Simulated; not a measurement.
The cost of calculations on K4H4

K4H4 has 8 atoms, and is taken here as neutral and with spin multiplicity 5, which need not be its ground state. A run at the RPA@PBE/def2-TZVP level (156 basis functions) needed 7.5 s, on 4 threads of an Arm Neoverse V2, building on an earlier run. Every run below took under a minute.

Neighbour distances: H–H 0.77 Å. No bond of normal length joins its 6 pieces, which come within 2.97 Å. Single points, run with an electronic-structure code. Settings: def2-TZVP (156 functions); unrestricted; no search from other starts; started from an earlier run. Each run used 4 threads of an Arm Neoverse V2.

Method     Energy (hartree)  Correlation energy (hartree)  Wall time  Notes
BLYP-D4    −2402.06472       –                             4.6 s
PBE-D4     −2401.15623       –                             6.0 s
r²SCAN-D4  −2401.84626       –                             14 s
HSE06-D4   −2401.31390       –                             7.5 s
PBE0-D4    −2401.34713       –                             8.0 s
ωB97M-V    −2401.83265       –                             25 s
B2PLYP     −2401.37125       –                             8.5 s      20 frozen orbitals
MP2        −2399.56448       −0.70402                      4.8 s      20 frozen orbitals
RPA@PBE    −2400.00785       −1.16997                      7.5 s      20 frozen orbitals

No ratio to PBE-D4 is drawn for the higher levels, because of a start from an earlier run.

The RPA@PBE run was launched with:
    dft run in.yaml --threads 4 --pin off --events-out ev --progress --plain --max-ram 3916MiB

Times are wall-clock times, each measured once on a shared host, where other jobs can slow it. The program was a development build of December 2026, and later builds may differ in speed. Results belong to these settings; their convergence is not shown here.
